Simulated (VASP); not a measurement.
# Timings for Be8Se6S2: PBEsol, HSE06 and more

The system is an interface cell of composition Be8Se6S2. A run at the HSE06 level (16 atoms, 4×3×1 k mesh) took 2.4 min in VASP, on one NVIDIA H100 GPU and 1 MPI rank on an AMD EPYC 7R13 (Zen 3).

Cell: 16 atoms, edges of 3.421, 4.838 and 14.684 Å, angles of 90°. Single points with forces and stress, computed with VASP 6.6.1. Settings: no spin polarisation.

| Method | Basis | k mesh | Gap (eV) | Largest force (eV/Å) | Wall time | Hardware | Notes |
| --- | --- | --- | --- | --- | --- | --- | --- |
| PBEsol | PAW (Be, S, Se), 520 eV | 6×4×2 | 1.55 | 0.015 | 4.1 min | 1 MPI rank, Intel Xeon Platinum 8375C (Ice Lake) |  |
| r²SCAN | PAW (Be, S, Se), 580 eV | 4×3×1 | 2.13 | 0.040 | 5.8 min | 1 MPI rank, Intel Xeon Platinum 8375C (Ice Lake) | also fields on a grid |
| HSE06 | PAW (Be, S, Se), 520 eV | 4×3×1 | 2.54 | 0.046 | 2.4 min | 1 × NVIDIA H100 + 1 MPI rank, AMD EPYC 7R13 (Zen 3) | PRECFOCK = Fast; also fields on a grid |

No ratio to PBEsol is drawn for r²SCAN or HSE06, since the runs differ in hardware or settings. The times of r²SCAN and HSE06 include a first step with PBE, which took 85 s and 17 s.

Each step of the HSE06 run was launched with `mpirun -np 1 vasp_std > vasp.out`.

Each time is the wall time of a single run on a shared host, where other jobs can slow it. Other jobs may have used the GPU too. Gaps lie between the cell's highest filled and lowest empty level on the k mesh. The results hold for the settings shown, and need not be converged.
